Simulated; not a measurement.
Timings for PdHO: PBE, CCSDT(Q) and more

PdHO has 3 atoms, and is taken here as neutral and with spin multiplicity 2. A run at the CCSDT(Q)/def2-SVP level (50 basis functions) needed 14 s, on one NVIDIA H100 GPU and 2 threads of an AMD EPYC 7R13 (Zen 3). Every run below took under a minute.

Neighbour distances: Pd–O 1.93 Å, O–H 0.96 Å. Single points, computed with an electronic-structure code. Settings: def2-SVP (50 functions); core potential.

Method    Energy (hartree)  Correlation energy (hartree)  Dipole (D)  Wall time  Hardware                                            Notes
PBE       −203.53422        –                             –           8.5 s      1 thread, AMD EPYC 7R13 (Zen 3)                     unrestricted
revPBE    −203.63415        –                             –           7.0 s      1 thread, AMD EPYC 7R13 (Zen 3)                     unrestricted
r²SCAN    −203.59533        –                             2.92        14 s       1 thread, AMD EPYC 7R13 (Zen 3)                     unrestricted; also forces
HF        −202.36724        –                             –           2.0 s      1 thread, AMD EPYC 7R13 (Zen 3)                     unrestricted
B3LYP     −203.63910        –                             –           3.5 s      1 thread, AMD EPYC 7R13 (Zen 3)                     unrestricted
PBE0      −203.50042        –                             3.27        3.4 s      1 thread, AMD EPYC 7R13 (Zen 3)                     unrestricted; also forces
ωB97M-V   −203.48845        –                             3.52        15 s       1 thread, AMD EPYC 7R13 (Zen 3)                     unrestricted; also forces
B2PLYP    −203.30610        –                             –           3.7 s      1 thread, AMD EPYC 7R13 (Zen 3)                     5 frozen orbitals; unrestricted
RPA@PBE   −202.93596        −0.62111                      –           12 s       1 thread, AMD EPYC 7R13 (Zen 3)                     5 frozen orbitals; unrestricted
CCSD(T)   −202.78543        −0.42093                      –           21 s       1 thread, AMD EPYC 7R13 (Zen 3)                     5 frozen orbitals; restricted open-shell; also forces
CCSDT(Q)  −202.78795        −0.42070                      –           14 s       1 × NVIDIA H100 + 2 threads, AMD EPYC 7R13 (Zen 3)  5 frozen orbitals; unrestricted

No ratio to PBE is drawn for the higher levels, because of different hardware or settings or searches for a lower state.

The CCSDT(Q) run was launched with:
    dft run in.yaml --threads 2 --pin off --events-out ev --progress --plain --max-ram 16896MiB --backend cuda --devices 0, --max-vram 18GiB

Each time is the wall time of a single run on a host shared with other jobs, which makes it rough. Other jobs may have used the GPU too. The times of the program are those of a development build of December 2026. Unless noted, its times include a search for a lower state from other starts. Results belong to these settings; their convergence is not shown here.
